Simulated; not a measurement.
# How long does r²SCAN take for HgIBr?

The system is a crystal of composition HgIBr. A relaxation of cell and atoms at the r²SCAN+rVV10 level (6 atoms, 6×6×4 k mesh) needed 2.2 min, on 2 threads of an Intel Xeon at 2.7 GHz. Every run below took under five minutes.

Starting cell: 6 atoms, space group P6_3/mmc, edges of 5.202, 5.202 and 7.706 Å, angles of 90°, 90° and 120°, 30.10 Å³ per atom. Relaxation of cell and atoms, computed with an electronic-structure code. Settings: plane waves to 500 eV with PAW; a 6×6×4 k mesh; no spin polarisation. r²SCAN+rVV10 took 2.2 min on 2 threads of an Intel Xeon at 2.7 GHz. Result: relaxed volume 31.27 Å³/atom, no gap.

Starting cell: 6 atoms, space group P6_3/mmc, edges of 4.909, 4.909 and 11.371 Å, angles of 90°, 90° and 120°, 39.55 Å³ per atom. Relaxation of cell and atoms, run with an electronic-structure code. Settings: plane waves to 420 eV with PAW; a 6×6×2 k mesh; no spin polarisation. PBEsol took 79 s on 2 threads of an Intel Xeon at 2.7 GHz. Result: relaxed volume 30.10 Å³/atom, no gap.

The r²SCAN+rVV10 run was launched with `dft run input.yaml --threads 2 --pin off --max-ram 2211MiB --backend cpu --events-out ev --progress --plain --runs-dir out`.

Each time is the wall time of a single run on a host shared with other jobs, which makes it rough. The program was a development build of December 2026, and later builds may differ in speed. Results belong to these settings; their convergence is not shown here.
